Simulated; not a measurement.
# SrIn2As2 at 2 levels of theory: results, times and hardware

The system is a crystal of composition SrIn2As2. A relaxation of cell and atoms at the r²SCAN level (10 atoms, 9×9×2 k mesh) took 5.2 min, on 1 thread of an Arm Neoverse V1. Every run below took under ten minutes.

Starting cell: 10 atoms, space group P6_3/mmc, edges of 4.259, 4.259 and 18.205 Å, angles of 90°, 90° and 120°, 28.60 Å³ per atom. Relaxations of cell and atoms, run with an electronic-structure code. Settings: a 9×9×2 k mesh; no spin polarisation. Hardware for each run: 1 thread of an Arm Neoverse V1.
- PBE (plane waves to 420 eV with PAW): 2.5 min; relaxed volume 29.39 Å³/atom, gap 0.28 eV
- r²SCAN (plane waves to 500 eV with PAW): 5.2 min; relaxed volume 28.51 Å³/atom, gap 0.04 eV

No cost ratio is given, since the runs differ in settings.

The r²SCAN run was launched with `dft run input.yaml --threads 1 --pin off --max-ram 2560MiB --backend cpu --events-out ev --progress --plain --runs-dir out`.

Each time is the wall time of a single run on a host shared with other jobs, which makes it rough. The program was a development build of December 2026, and later builds may differ in speed. Gaps are read on the k mesh, which can miss the band edges. The results hold for the settings shown, and need not be converged.
